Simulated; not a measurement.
Li3Cl2: results and run times by method

Li3Cl2 has 5 atoms, and is taken here with a charge of −1 and with spin multiplicity 1. A run at the CCSD(T)/def2-TZVPD level (143 basis functions) needed 13 s, on 4 threads of an Arm Neoverse V1, building on an earlier run. Every run below took under a minute.

Neighbour distances: Li–Cl 2.17 to 2.18 Å, Li–Li 3.05 to 3.19 Å. Single points, computed with an electronic-structure code. Settings: def2-TZVPD (143 functions). Hardware for each run: 4 threads of an Arm Neoverse V1.

Method     Energy (hartree)  Correlation energy (hartree)  HOMO–LUMO gap (eV)  Wall time  Notes
PBE-D4     −942.78193        –                             0.80                1.4 s      no search from other starts; started from an earlier run
r²SCAN-D4  −943.14845        –                             0.99                2.4 s      no search from other starts; started from an earlier run
PBE0-D4    −942.86902        –                             1.58                1.6 s
CCSD(T)    −942.19436        −0.59238                      –                   13 s       10 frozen orbitals; no search from other starts; started from an earlier run

No ratio to PBE-D4 is drawn for r²SCAN-D4, PBE0-D4 or CCSD(T), because of different settings or a start from an earlier run. The highest filled level lies above zero in at least one run, where the extra charge is then held only by the finite basis.

The CCSD(T) run was launched with:
    dft run in.yaml --threads 4 --pin off --events-out ev --progress --plain --max-ram 3916MiB

Times are wall-clock times, each measured once on a shared host, where other jobs can slow it. The times of the program are those of a development build of December 2026. Unless noted, its times include a search for a lower state from other starts. The results hold for the settings shown, and need not be converged.
